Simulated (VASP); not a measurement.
# Timings for InSbO2: PBE and r²SCAN

The system is a crystal of composition InSbO2. A run at the r²SCAN level (4 atoms, 10×10×8 k mesh) took 9.2 min in VASP, with 1 MPI rank on an AMD EPYC (Zen 5). Every run below took under ten minutes.

Cell: 4 atoms, space group P4mm, edges of 3.809, 3.809 and 5.046 Å, angles of 90°, 18.30 Å³ per atom. Single points with forces and stress, computed with VASP 6.6.1. Settings: a 10×10×8 k mesh; no spin polarisation.

| Method | Basis | Gap (eV) | Pressure (GPa) | Largest force (eV/Å) | Wall time | Hardware |
| --- | --- | --- | --- | --- | --- | --- |
| PBE | PAW (In_d, O, Sb), 600 eV | 0.50 | −0.4 | 0.026 | 2.0 min | 1 MPI rank, Intel Xeon |
| r²SCAN | PAW (In_d, O, Sb), 660 eV | 0.74 | −4.1 | 0.551 | 9.2 min | 1 MPI rank, AMD EPYC (Zen 5) |

No cost ratio is given, since the runs differ in hardware and settings. The time of r²SCAN includes a first step with PBE, which took 1.9 min.

Each step of the r²SCAN run was launched with `mpirun -np 1 vasp_std > vasp.out`.

Each time is the wall time of a single run on a host shared with other jobs, which makes it rough. Gaps are read on the k mesh, which can miss the band edges. The results hold for the settings shown, and need not be converged.
